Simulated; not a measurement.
Timings for AlSi2NH4: HF and r²SCAN

AlSi2NH4 (SMILES [AlH2][N]=[Si]=[SiH2]) has 8 atoms, and is taken here as neutral and with spin multiplicity 1. A run at the r²SCAN-D4/def2-SVP level (88 basis functions) finished in 1.4 s, on 1 thread of an Intel Xeon 6975P-C (Granite Rapids). Every run below took under ten seconds.

Neighbour distances include: Si–Si 2.24 Å, Si–N 1.62 Å, Al–N 1.78 Å, Si–H 1.50 Å. Single points, run with an electronic-structure code. Hardware for each run: 1 thread of an Intel Xeon 6975P-C (Granite Rapids).

Method     Basis                    Energy (hartree)  HOMO–LUMO gap (eV)  Wall time  Notes
r²SCAN-D4  def2-SVP (88 functions)  −878.10469        2.79                1.4 s      no search from other starts
HF         STO-3G (36 functions)    −866.17092        –                   0.14 s

No ratio is drawn from the two times, since the runs differ in settings.

The r²SCAN-D4/def2-SVP run was launched with:
    dft run input.yaml --threads 1 --pin off --max-ram 2610MiB --events-out events.jsonl --progress --plain --runs-dir runs

Times are wall-clock times, each measured once on a host shared with other jobs, which makes it rough. The times of the program are those of a development build of December 2026. Unless noted, its times include a search for a lower state from other starts. The results hold for the settings shown, and need not be converged.
